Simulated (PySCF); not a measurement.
# C3H6OS at 5 levels of theory: results, times and hardware

C3H6OS (SMILES COC(C)=S) has 11 atoms, and is taken here as neutral and with spin multiplicity 1. An NMR calculation at the B3LYP/pcSseg-2 level (271 basis functions) took 48 s in PySCF, on 1 thread of an Arm Neoverse N1. Every run below took under five minutes.

Neighbour distances: C–S 1.63 Å, C–O 1.33 to 1.41 Å, C–C 1.50 Å, C–H 1.09 to 1.10 Å. NMR calculations, computed with PySCF 2.14.0 (with in-house routines). Settings: pcSseg-2 (271 functions); density fitting. Each run used 1 thread of an Arm Neoverse N1.

| Method | Mean C shielding (ppm) | Mean H shielding (ppm) | HOMO–LUMO gap (eV) | Wall time |
| --- | --- | --- | --- | --- |
| KT3 | 81.0 | 28.05 | 3.01 | 66 s |
| PBE | 74.1 | 27.82 | 2.89 | 65 s |
| B3LYP | 70.5 | 28.08 | 4.55 | 48 s |
| PBE0 | 76.1 | 27.96 | 5.01 | 49 s |
| mPW1PW91 | 75.2 | 28.02 | 5.01 | 48 s |

On like hardware and at like settings, PBE0 took about 0.75 times as long as PBE. A ratio under one can come from fewer iterations or a quieter host.

Times are wall-clock times, each measured once on a host shared with other jobs, which makes it rough. The results hold for the settings shown, and need not be converged.
